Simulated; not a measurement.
# What r²SCAN and CCSD(T) cost for GaSiH7O4

GaSiH7O4 (SMILES [OH][GaH2-][OH+][SiH](O)O) has 13 atoms, and is taken here as neutral and with spin multiplicity 1. A run at the CCSD(T)/def2-SVP level (141 basis functions) finished in 16 s, on 2 threads of an Intel Xeon 6975P-C (Granite Rapids).

Neighbour distances include: Ga–O 1.86 to 2.10 Å, Si–O 1.61 to 1.73 Å, Ga–H 1.56 to 1.57 Å, Si–H 1.47 Å. Single points, run with an electronic-structure code. Each run used 2 threads of an Intel Xeon 6975P-C (Granite Rapids).
- MP2 (def2-TZVPP, 312 functions; 18 frozen orbitals): 8.4 s; energy −2517.40545 hartree, correlation energy −1.34023 hartree
- CCSD(T) (def2-SVP, 141 functions; 18 frozen orbitals): 16 s; energy −2516.44836 hartree, correlation energy −1.13220 hartree

No cost ratio is given, since the runs differ in settings.

Another geometry was used too. Neighbour distances include: Ga–O 1.77 to 2.09 Å, Si–O 1.60 to 1.68 Å, Ga–H 1.54 to 1.55 Å, Si–H 1.45 Å. Single point, run with an electronic-structure code. Settings: def2-SVP (141 functions); no search from other starts. r²SCAN-D4 took 1.8 s on 2 threads of an Intel Xeon 6975P-C (Granite Rapids). Result: energy −2518.86942 hartree, HOMO–LUMO gap 6.26 eV.

The CCSD(T)/def2-SVP run was launched with `dft run input.yaml --threads 2 --pin off --max-ram 6090MiB --events-out events.jsonl --progress --plain --runs-dir runs`.

Each time is the wall time of a single run on a host shared with other jobs, which makes it rough. The times of the program are those of a development build of December 2026. Unless noted, its times include a search for a lower state from other starts. Results belong to these settings; their convergence is not shown here.
